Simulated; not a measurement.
# How long does r²SCAN take for Li4Bi2S7?

The system is a periodic cell of composition Li4Bi2S7. A run at the r²SCAN level (26 atoms, 6×3×4 k mesh) finished in 2.7 min, on 1 thread of an Intel Xeon 6975P-C (Granite Rapids). Every run below took under five minutes.

Cell: 26 atoms, space group P2_1/c, edges of 6.171, 12.559 and 8.835 Å, angles of 90°, 123.6° and 90°, 21.94 Å³ per atom. Single points with forces, stress, populations and field gradients, computed with an electronic-structure code. Settings: a 6×3×4 k mesh; no spin polarisation. Hardware for each run: 1 thread of an Intel Xeon 6975P-C (Granite Rapids).
- PBE (plane waves to 420 eV with PAW): 1.8 min; gap 0.89 eV, pressure 0.1 GPa, largest force 0.181 eV/Å
- r²SCAN (plane waves to 500 eV with PAW): 2.7 min; gap 1.14 eV, pressure −0.8 GPa, largest force 0.250 eV/Å

No ratio is drawn from the two times, since the runs differ in settings.

The r²SCAN run was launched with `dft run input.yaml --threads 1 --pin off --max-ram 2560MiB --backend cpu --events-out ev --progress --plain --runs-dir out`.

Times are wall-clock times, each measured once on a shared host, where other jobs can slow it. The program was a development build of December 2026, and later builds may differ in speed. Gaps are read on the k mesh, which can miss the band edges. Results belong to these settings; their convergence is not shown here.
